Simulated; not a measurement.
# What PBE and r²SCAN cost for Zr2ZnAs2

The system is a crystal of composition Zr2ZnAs2. A run at the r²SCAN level (5 atoms, 12×12×12 k mesh) took 4.5 min, on 1 thread of an AMD EPYC (Zen 3).

Cell: 5 atoms, space group I4/mmm, edges of 9.324 Å, angles of 157.4°, 157.4° and 32.2°, 24.02 Å³ per atom. Single points with forces and stress, computed with an electronic-structure code. Settings: a 12×12×12 k mesh; no spin polarisation. Each one ran with 1 thread of an AMD EPYC (Zen 3).
- PBE (plane waves to 420 eV with PAW; also bands on a path, DOS, Bader charges, populations and fields on a grid): 6.7 min; no gap, pressure 0.0 GPa, largest force 0.003 eV/Å
- r²SCAN (plane waves to 500 eV with PAW): 4.5 min; no gap, pressure −0.9 GPa, largest force 0.076 eV/Å

No ratio is drawn from the two times, since the runs differ in settings.

The r²SCAN run was launched with `dft run input.yaml --threads 1 --pin off --max-ram 2560MiB --backend cpu --events-out ev --progress --plain --runs-dir out`.

Times are wall-clock times, each measured once on a host shared with other jobs, which makes it rough. The times of the program are those of a development build of December 2026. Results belong to these settings; their convergence is not shown here.
